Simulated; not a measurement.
# NaCd32Te32: results and run times by method

The system is a supercell of composition NaCd32Te32 with a charge of +1 per cell. A run at the HSE06 level (65 atoms, 1×1×1 shifted k mesh) finished in 1.9 min, on one NVIDIA GB300 GPU and 8 threads of an Arm Neoverse V2.

Cell: 65 atoms, edges of 12.979 Å, angles of 90°, 33.63 Å³ per atom. Single point with forces, populations and analysis of states, run with an electronic-structure code. Settings: plane waves to 420 eV with PAW; a 1×1×1 shifted k mesh; no spin polarisation; symmetry off. HSE06 took 1.9 min on one NVIDIA GB300 GPU and 8 threads of an Arm Neoverse V2. Result: gap 2.58 eV, largest force 0.055 eV/Å.

Starting cell: 65 atoms, edges of 12.979 Å, angles of 90°, 33.63 Å³ per atom. Its atoms' positions may differ from those above. Relaxation of the atoms, run with an electronic-structure code. Further output: populations. Settings: plane waves to 420 eV with PAW; a 1×1×1 shifted k mesh; no spin polarisation; symmetry off. PBEsol took 13 s on one NVIDIA GB300 GPU and 8 threads of an Arm Neoverse V2. Result: gap 1.68 eV.

The HSE06 run was launched with `dft run in.yaml --threads 8 --pin off --max-ram 118750MiB --runs-dir r --events-out ev --progress --plain --backend cuda --devices 0,`.

Each time is the wall time of a single run on a shared host, where other jobs can slow it. Other jobs may have used the GPU too. The program was a development build of December 2026, and later builds may differ in speed. Gaps lie between the cell's highest filled and lowest empty level on the k mesh. The results hold for the settings shown, and need not be converged.
